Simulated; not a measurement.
# How long does CCSD(T) take for C5H5ClO?

C5H5ClO (SMILES OC1=CCC=C1Cl) has 12 atoms, and is taken here as neutral and with spin multiplicity 1. A run at the CCSD(T)/def2-SVP level (127 basis functions) finished in 40 s, on 2 threads of an Intel Xeon at 2.5 GHz (Skylake/Cascade Lake). Every run below took under a minute.

Neighbour distances include: C–Cl 1.73 Å, C–O 1.34 Å, C–C 1.35 to 1.50 Å, O–H 0.97 Å. Single points, computed with an electronic-structure code. Each run used 2 threads of an Intel Xeon at 2.5 GHz (Skylake/Cascade Lake).
- MP2 (def2-TZVPP, 298 functions; 11 frozen orbitals): 25 s; energy −727.90690 hartree, correlation energy −1.22330 hartree
- CCSD(T) (def2-SVP, 127 functions; 11 frozen orbitals): 40 s; energy −727.28219 hartree, correlation energy −1.06193 hartree

No ratio is drawn from the two times, since the runs differ in settings.

Another geometry was used too. Neighbour distances include: C–Cl 1.72 Å, C–O 1.35 Å, C–C 1.34 to 1.50 Å, O–H 0.97 Å. Single point, computed with an electronic-structure code. Settings: def2-SVP (127 functions); no search from other starts. r²SCAN-D4 took 5.1 s on 2 threads of an Intel Xeon at 2.5 GHz (Skylake/Cascade Lake). Result: energy −728.40671 hartree, HOMO–LUMO gap 3.90 eV.

The CCSD(T)/def2-SVP run was launched with `dft run input.yaml --threads 2 --pin off --max-ram 5220MiB --events-out events.jsonl --progress --plain --runs-dir runs`.

Times are wall-clock times, each measured once on a shared host, where other jobs can slow it. The program was a development build of December 2026, and later builds may differ in speed. Unless noted, its times include a search for a lower state from other starts. The results hold for the settings shown, and need not be converged.
